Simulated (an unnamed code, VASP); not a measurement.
# How long does r²SCAN take for ZrN2?

The system is a crystal of composition ZrN2. A relaxation of cell and atoms at the r²SCAN level (6 atoms, 12×12×12 k mesh) finished in 2.6 min in the unnamed code, on 1 thread of an Intel Xeon 6975P-C (Granite Rapids).

Starting cell: 6 atoms, space group I4_1/amd, edges of 6.181 Å, angles of 141.3°, 141.3° and 55.9°, 15.28 Å³ per atom. Relaxation of cell and atoms, computed with the unnamed code. Further output: fields on a grid. Settings: plane waves to 500 eV with PAW; a 12×12×12 k mesh; no spin polarisation. r²SCAN took 2.6 min on 1 thread of an Intel Xeon 6975P-C (Granite Rapids). Result: relaxed volume 15.36 Å³/atom, no gap.

Another cell: 6 atoms, space group I4_1/amd, edges of 6.056 Å, angles of 139.4°, 139.4° and 58.7°, 15.52 Å³ per atom. Single point with forces, stress and fields on a grid, run with VASP 6.6.1. Settings: plane waves to 520 eV with PAW (N, Zr_sv); a 12×12×12 k mesh; no spin polarisation; PBE. Result: no gap, pressure 0.1 GPa, largest force 0.005 eV/Å.

The r²SCAN run was launched with `dft run input.yaml --threads 1 --pin off --max-ram 2560MiB --backend cpu --events-out ev --progress --plain --runs-dir out`.

Each time is the wall time of a single run on a shared host, where other jobs can slow it. The times of the unnamed code are those of a development build of December 2026. Results belong to these settings; their convergence is not shown here.
